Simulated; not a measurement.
# CH2NSi at 6 levels of theory: results, times and hardware

CH2NSi has 5 atoms, and is taken here with a charge of −1 and with spin multiplicity 1. A run at the CCSD(T)/def2-TZVPPD level (156 basis functions) needed 19 s, on 2 threads of an Arm Neoverse V1. Every run below took under a minute.

Neighbour distances: Si–N 1.63 Å, Si–C 1.66 Å, N–H 1.01 Å, C–H 1.09 Å. Single points, computed with an electronic-structure code. Settings: def2-TZVPPD (156 functions). Hardware for each run: 2 threads of an Arm Neoverse V1.
- PBE-D4: 1.4 s; energy −383.26113 hartree
- r²SCAN-D4: 3.0 s; energy −383.43507 hartree
- B3LYP-D4: 1.9 s; energy −383.54291 hartree
- PBE0-D4: 1.9 s; energy −383.27693 hartree, HOMO–LUMO gap 3.70 eV
- ωB97M-V: 8.0 s; energy −383.45571 hartree
- CCSD(T) (7 frozen orbitals): 19 s; energy −382.87844 hartree, correlation energy −0.55346 hartree

On like hardware and at like settings, r²SCAN-D4 took about 2.1 times as long as PBE-D4, ωB97M-V about 5.5 times and CCSD(T) about 13 times.

The CCSD(T) run was launched with `dft run in.yaml --threads 2 --pin off --events-out ev --progress --plain --max-ram 4352MiB`.

Times are wall-clock times, each measured once on a host shared with other jobs, which makes it rough. The times of the program are those of a development build of December 2026. Unless noted, its times include a search for a lower state from other starts. The results hold for the settings shown, and need not be converged.
